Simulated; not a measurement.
# The cost of calculations on C5H9NSi

C5H9NSi (SMILES N#CC1([SiH3])CCC1) has 16 atoms, and is taken here as neutral and with spin multiplicity 1. A run at the CCSD(T)/def2-SVP level (147 basis functions) took 83 s, on 2 threads of an Intel Xeon at 2.5 GHz (Skylake/Cascade Lake). Every run below took under five minutes.

Neighbour distances include: Si–C 1.91 Å, C–N 1.16 Å, C–C 1.45 to 1.56 Å, Si–H 1.49 Å. Single points, run with an electronic-structure code. Each one ran with 2 threads of an Intel Xeon at 2.5 GHz (Skylake/Cascade Lake).

| Method | Basis | Energy (hartree) | Correlation energy (hartree) | Wall time | Notes |
| --- | --- | --- | --- | --- | --- |
| MP2 | def2-TZVPP (354 functions) | −539.16148 | −1.13942 | 52 s | 11 frozen orbitals |
| CCSD(T) | def2-SVP (147 functions) | −538.68310 | −1.03858 | 83 s | 11 frozen orbitals |

No ratio is drawn from the two times, since the runs differ in settings.

Another geometry was used too. Neighbour distances include: Si–C 1.92 Å, C–N 1.15 Å, C–C 1.43 to 1.55 Å, Si–H 1.46 Å. Single point, run with an electronic-structure code. Settings: def2-SVP (147 functions); no search from other starts. r²SCAN-D4 took 6.9 s on 2 threads of an Intel Xeon at 2.5 GHz (Skylake/Cascade Lake). Result: energy −539.68550 hartree, HOMO–LUMO gap 7.02 eV.

The CCSD(T)/def2-SVP run was launched with `dft run input.yaml --threads 2 --pin off --max-ram 5220MiB --events-out events.jsonl --progress --plain --runs-dir runs`.

Times are wall-clock times, each measured once on a shared host, where other jobs can slow it. The times of the program are those of a development build of December 2026. Unless noted, its times include a search for a lower state from other starts. Results belong to these settings; their convergence is not shown here.
